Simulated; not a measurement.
# The cost of calculations on TlF2

TlF2 has 3 atoms, and is taken here as neutral and with spin multiplicity 2. A run at the CCSD(T)/def2-TZVPPD level (136 basis functions) needed 24 s, on 4 threads of an Arm Neoverse V1, building on an earlier run.

Neighbour distances: Tl–F 2.21 Å. Single points, run with an electronic-structure code. Settings: unrestricted; no search from other starts; core potential; started from an earlier run. Hardware for each run: 4 threads of an Arm Neoverse V1.

| Method | Basis | Energy (hartree) | Correlation energy (hartree) | Wall time | Notes |
| --- | --- | --- | --- | --- | --- |
| PBE-D4 | def2-TZVPD (136 functions) | −372.14274 | – | 1.5 s |  |
| r²SCAN-D4 | def2-TZVPD (136 functions) | −372.28212 | – | 2.5 s |  |
| PBE0-D4 | def2-TZVPD (136 functions) | −372.08282 | – | 1.9 s |  |
| CCSD(T) | def2-TZVPPD (136 functions) | −371.31667 | −0.87663 | 24 s | 6 frozen orbitals |

No ratio to PBE-D4/def2-TZVPD is drawn for r²SCAN-D4/def2-TZVPD, PBE0-D4/def2-TZVPD or CCSD(T)/def2-TZVPPD, because of different settings or a start from an earlier run.

The CCSD(T)/def2-TZVPPD run was launched with `dft run in.yaml --threads 4 --pin off --events-out ev --progress --plain --max-ram 3916MiB`.

Each time is the wall time of a single run on a host shared with other jobs, which makes it rough. The times of the program are those of a development build of December 2026. The results hold for the settings shown, and need not be converged.
